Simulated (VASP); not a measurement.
# What RPBE and HSE06 cost for Na4BeP2

The system is a crystal of composition Na4BeP2. A run at the HSE06 level (7 atoms, 3×3×3 k mesh) took 32 min in VASP, with 1 MPI rank on an AMD EPYC (Zen 5).

Cell: 7 atoms, space group R-3m, edges of 4.893, 4.893 and 7.861 Å, angles of 108.1°, 90° and 120°, 21.73 Å³ per atom. Single points with forces and stress, computed with VASP 6.6.1. Settings: no spin polarisation. Hardware for each run: 1 MPI rank on an AMD EPYC (Zen 5).

| Method | Basis | k mesh | Gap (eV) | Pressure (GPa) | Largest force (eV/Å) | Wall time | Notes |
| --- | --- | --- | --- | --- | --- | --- | --- |
| RPBE | PAW (Be, Na_pv, P), 600 eV | 5×5×5 | 1.22 | 8.4 | 5.373 | 77 s |  |
| r²SCAN | PAW (Be, Na_pv, P), 660 eV | 6×6×6 | 1.57 | 6.3 | 5.182 | 12 min | also fields on a grid |

No ratio is drawn from the two times, since the runs differ in settings. The forces show that the atoms are well away from equilibrium. The time of r²SCAN includes a first step with PBE, which took 2.8 min.

Another cell: 7 atoms, space group R-3m, edges of 5.517, 5.517 and 9.297 Å, angles of 72.7°, 90° and 60°, 32.89 Å³ per atom. Single point with forces and stress, computed with VASP 6.6.1. Settings: plane waves to 520 eV with PAW (Be, Na_pv, P); a 3×3×3 k mesh; no spin polarisation. HSE06 took 32 min with 1 MPI rank on an AMD EPYC (Zen 5). Result: gap 0.89 eV, pressure −6.0 GPa, largest force 2.096 eV/Å.

The forces show that the atoms are well away from equilibrium. The time of HSE06 includes a first step with PBE, which took 36 s.

Each step of the HSE06 run was launched with `mpirun -np 1 vasp_std > vasp.out`.

Each time is the wall time of a single run on a host shared with other jobs, which makes it rough. Gaps are read on the k mesh, which can miss the band edges. Results belong to these settings; their convergence is not shown here.
